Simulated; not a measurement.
# What PBE and CCSD(T) cost for BH2TeCl

BH2TeCl has 5 atoms, and is taken here as neutral and with spin multiplicity 1. A run at the CCSD(T)/def2-TZVPP level (151 basis functions) took 33 s, on 2 threads of an Arm Neoverse V2. Every run below took under a minute.

Neighbour distances: B–Te 1.93 Å, Cl–H 1.28 Å, B–H 1.18 Å. No bond of normal length joins HCl and BHTe, which come within 3.52 Å. Single points, computed with an electronic-structure code. Settings: def2-TZVPP (151 functions); core potential. Hardware for each run: 2 threads of an Arm Neoverse V2.
- PBE-D4: 1.4 s; energy −754.04572 hartree
- r²SCAN-D4: 3.3 s; energy −754.33788 hartree
- B3LYP-D4: 2.0 s; energy −754.40056 hartree
- PBE0-D4: 2.0 s; energy −754.10411 hartree, HOMO–LUMO gap 5.53 eV
- ωB97M-V: 6.5 s; energy −754.21079 hartree
- CCSD(T) (10 frozen orbitals): 33 s; energy −753.15084 hartree, correlation energy −0.79330 hartree

At the same numerical settings on the same kind of machine, r²SCAN-D4 took about 2.3 times as long as PBE-D4, ωB97M-V about 4.5 times and CCSD(T) about 23 times.

The CCSD(T) run was launched with `dft run in.yaml --threads 2 --pin off --events-out ev --progress --plain --max-ram 4352MiB`.

Times are wall-clock times, each measured once on a host shared with other jobs, which makes it rough. The times of the program are those of a development build of December 2026. Unless noted, its times include a search for a lower state from other starts. Results belong to these settings; their convergence is not shown here.
